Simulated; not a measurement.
# What PBE and PBE0 cost for GaGe9H18

GaGe9H18 has 28 atoms, and is taken here with a charge of −1 and with spin multiplicity 3, which need not be its ground state. A run at the PBE0-D4/def2-TZVP level (588 basis functions) needed 24 s, on one NVIDIA H100 GPU and 2 threads of an AMD EPYC 7R13 (Zen 3). Every run below took under a minute.

Neighbour distances: Ge–Ge 2.45 to 2.46 Å, Ga–Ge 2.48 to 2.49 Å, Ge–H 1.56 to 1.57 Å, Ga–H 1.59 Å. Single points, computed with an electronic-structure code. Settings: def2-TZVP (588 functions); unrestricted; no search from other starts; density fitting. Each one ran with one NVIDIA H100 GPU and 2 threads of an AMD EPYC 7R13 (Zen 3).

| Method | Energy (hartree) | Wall time | Notes |
| --- | --- | --- | --- |
| PBE-D4 | −20625.68935 | 15 s | started from an earlier run |
| PBE0-D4 | −20626.21743 | 24 s |  |

No ratio is drawn from the two times, since the runs differ in settings. The highest filled level lies above zero in at least one run, where the extra charge is then held only by the finite basis.

The PBE0-D4 run was launched with `dft run in.yaml --threads 2 --pin off --events-out ev --progress --plain --max-ram 32768MiB --backend cuda --devices 0, --max-vram 18GiB`.

Each time is the wall time of a single run on a shared host, where other jobs can slow it. Other jobs may have used the GPU too. The times of the program are those of a development build of December 2026. Results belong to these settings; their convergence is not shown here.
